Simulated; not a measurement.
CH5ClMgO: results and run times by method

CH5ClMgO has 9 atoms, and is taken here as neutral and with spin multiplicity 1. A run at the CCSD(T)/def2-TZVPP level (206 basis functions) finished in 52 s, on 4 threads of a virtual AMD Turin. Every run below took under a minute.

Neighbour distances include: Mg–Cl 2.19 Å, Mg–O 1.79 Å, Mg–C 2.53 Å, O–H 0.95 Å. The geometry need not be a minimum. Single points, run with an electronic-structure code. Each run used 4 threads of a virtual AMD Turin.

Method     Basis                       Energy (hartree)  Correlation energy (hartree)  HOMO–LUMO gap (eV)  Wall time  Notes
BLYP-D4    def2-TZVPP (206 functions)  −776.78011        –                             –                   1.4 s
PBE-D4     def2-TZVPP (206 functions)  −776.35341        –                             –                   1.3 s
B97M-V     def2-TZVPP (206 functions)  −776.62197        –                             –                   4.3 s
r²SCAN-D4  def2-TZVPP (206 functions)  −776.69132        –                             –                   2.1 s
HF         STO-3G (33 functions)       −765.95865        –                             –                   0.20 s
B3LYP-D4   def2-TZVPP (206 functions)  −776.86127        –                             –                   1.7 s
PBE0-D4    def2-TZVPP (206 functions)  −776.41924        –                             7.21                1.9 s
ωB97M-V    def2-TZVPP (206 functions)  −776.71890        –                             –                   4.8 s
PBE-QIDH   def2-TZVPP (206 functions)  −776.28795        –                             –                   3.0 s      8 frozen orbitals
MP2        def2-QZVPP (397 functions)  −775.90197        −0.93121                      –                   9.5 s      8 frozen orbitals
RPA@PBE    def2-TZVPP (206 functions)  −776.24004        −1.33703                      –                   4.5 s      8 frozen orbitals
CCSD(T)    def2-TZVPP (206 functions)  −775.84510        −0.90330                      –                   52 s       8 frozen orbitals

On like hardware and at like settings, PBE-QIDH/def2-TZVPP took about 2.4 times as long as PBE-D4/def2-TZVPP, RPA@PBE/def2-TZVPP about 3.6 times and CCSD(T)/def2-TZVPP about 41 times. No ratio to PBE-D4/def2-TZVPP is drawn for MP2/def2-QZVPP, since the runs differ in settings.

The CCSD(T)/def2-TZVPP run was launched with:
    dft run in.yaml --threads 4 --pin off --events-out ev --progress --plain --max-ram 9574MiB

Times are wall-clock times, each measured once on a host shared with other jobs, which makes it rough. The program was a development build of December 2026, and later builds may differ in speed. Unless noted, its times include a search for a lower state from other starts. The results hold for the settings shown, and need not be converged.
